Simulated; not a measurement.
# C2H5BO: results and run times by method

C2H5BO has 9 atoms, and is taken here as neutral and with spin multiplicity 1. A run at the CCSD(T)/def2-TZVPP level (194 basis functions) finished in 68 s, on 2 threads of an Arm Neoverse V2.

Neighbour distances include: B–O 1.55 Å, C–C 1.33 Å, B–C 1.56 Å, O–H 0.96 to 0.99 Å. Single points, computed with an electronic-structure code. Settings: def2-TZVPP (194 functions). Each run used 2 threads of an Arm Neoverse V2.

| Method | Energy (hartree) | Correlation energy (hartree) | HOMO–LUMO gap (eV) | Wall time | Notes |
| --- | --- | --- | --- | --- | --- |
| PBE-D4 | −178.99640 | – | – | 2.4 s |  |
| r²SCAN-D4 | −179.11460 | – | – | 4.1 s |  |
| B3LYP-D4 | −179.24267 | – | – | 2.5 s |  |
| PBE0-D4 | −179.00745 | – | 3.23 | 2.7 s |  |
| ωB97M-V | −179.14498 | – | – | 8.5 s |  |
| CCSD(T) | −178.85054 | −0.72889 | – | 68 s | 4 frozen orbitals |

With matching settings and hardware, r²SCAN-D4 took about 1.7 times as long as PBE-D4, ωB97M-V about 3.5 times and CCSD(T) about 28 times.

The CCSD(T) run was launched with `dft run in.yaml --threads 2 --pin off --events-out ev --progress --plain --max-ram 4352MiB`.

Times are wall-clock times, each measured once on a host shared with other jobs, which makes it rough. The program was a development build of December 2026, and later builds may differ in speed. Unless noted, its times include a search for a lower state from other starts. The results hold for the settings shown, and need not be converged.
